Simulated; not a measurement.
# Timings for CH10Ge2Si: HF and r²SCAN

CH10Ge2Si (SMILES [SiH3][CH]([GeH3])[GeH3]) has 14 atoms, and is taken here as neutral and with spin multiplicity 1. A run at the r²SCAN-D4/def2-SVP level (146 basis functions) needed 2.3 s, on 4 threads of an Arm Neoverse V2. Every run below took under ten seconds.

Neighbour distances include: Ge–C 1.97 Å, Si–C 1.90 Å, Ge–H 1.50 Å, Si–H 1.47 Å. Single points, run with an electronic-structure code. Hardware for each run: 4 threads of an Arm Neoverse V2.
- r²SCAN-D4 (def2-SVP, 146 functions; no search from other starts): 2.3 s; energy −4486.88926 hartree
- HF (STO-3G, 60 functions): 0.28 s; energy −4432.39209 hartree

No ratio is drawn from the two times, since the runs differ in settings.

The r²SCAN-D4/def2-SVP run was launched with `dft run input.yaml --threads 4 --pin off --max-ram 7830MiB --events-out events.jsonl --progress --plain --runs-dir runs`.

Each time is the wall time of a single run on a shared host, where other jobs can slow it. The times of the program are those of a development build of December 2026. Unless noted, its times include a search for a lower state from other starts. Results belong to these settings; their convergence is not shown here.
